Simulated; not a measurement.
# What HF and r²SCAN cost for CH2ClSiSn

CH2ClSiSn (SMILES Cl[SiH2][C]#[Sn-]) has 6 atoms, and is taken here with a charge of −1 and with spin multiplicity 1. A run at the r²SCAN-D4/def2-SVPD level (119 basis functions) needed 2.4 s, on 2 threads of an Arm Neoverse V2. Every run below took under ten seconds.

Neighbour distances: Sn–C 1.93 Å, Si–Cl 2.17 Å, Si–C 1.79 Å, Si–H 1.48 Å. Single points, run with an electronic-structure code. Each run used 2 threads of an Arm Neoverse V2.

| Method | Basis | Energy (hartree) | Wall time | Notes |
| --- | --- | --- | --- | --- |
| r²SCAN-D4 | def2-SVPD (119 functions) | −1003.09001 | 2.4 s | no search from other starts; core potential |
| HF | STO-3G (52 functions) | −6741.83229 | 0.40 s |  |

No cost ratio is given, since the runs differ in settings.

The r²SCAN-D4/def2-SVPD run was launched with `dft run input.yaml --threads 2 --pin off --max-ram 4350MiB --events-out events.jsonl --progress --plain --runs-dir runs`.

Each time is the wall time of a single run on a shared host, where other jobs can slow it. The program was a development build of December 2026, and later builds may differ in speed. Unless noted, its times include a search for a lower state from other starts. The results hold for the settings shown, and need not be converged.
